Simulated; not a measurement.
# Timings for Ge55Si9: PBE, HSE06 and more

The system is a periodic cell of composition Ge55Si9. A run at the HSE06 level (128 atoms, 1×1×1 k mesh) took 3.7 min, on one NVIDIA GB300 GPU and 8 threads of an Arm Neoverse V2. Every run below took under five minutes.

Cell: 128 atoms, space group P1, edges of 15.936 Å, angles of 60°, 22.36 Å³ per atom. Single points with forces, populations and analysis of states, computed with an electronic-structure code. Settings: a 1×1×1 k mesh; no spin polarisation. Hardware for each run: one NVIDIA GB300 GPU and 8 threads of an Arm Neoverse V2.
- PBE (plane waves to 420 eV with PAW): 8.9 s; gap 0.28 eV, largest force 0.103 eV/Å
- r²SCAN (plane waves to 500 eV with PAW): 15 s; gap 0.55 eV, largest force 0.114 eV/Å
- HSE06 (plane waves to 420 eV with PAW): 3.7 min; gap 0.97 eV, largest force 0.113 eV/Å

No ratio to PBE is drawn for r²SCAN or HSE06, because of different settings or a GPU on a shared host. The gap is 0.69 eV wider with HSE06 than with PBE.

The HSE06 run was launched with `dft run in.yaml --threads 8 --pin off --max-ram 118750MiB --runs-dir r --events-out ev --progress --plain --backend cuda --devices 0,`.

Each time is the wall time of a single run on a shared host, where other jobs can slow it. Other jobs may have used the GPU too. The times of the program are those of a development build of December 2026. Gaps are read on the k mesh, which can miss the band edges. The results hold for the settings shown, and need not be converged.
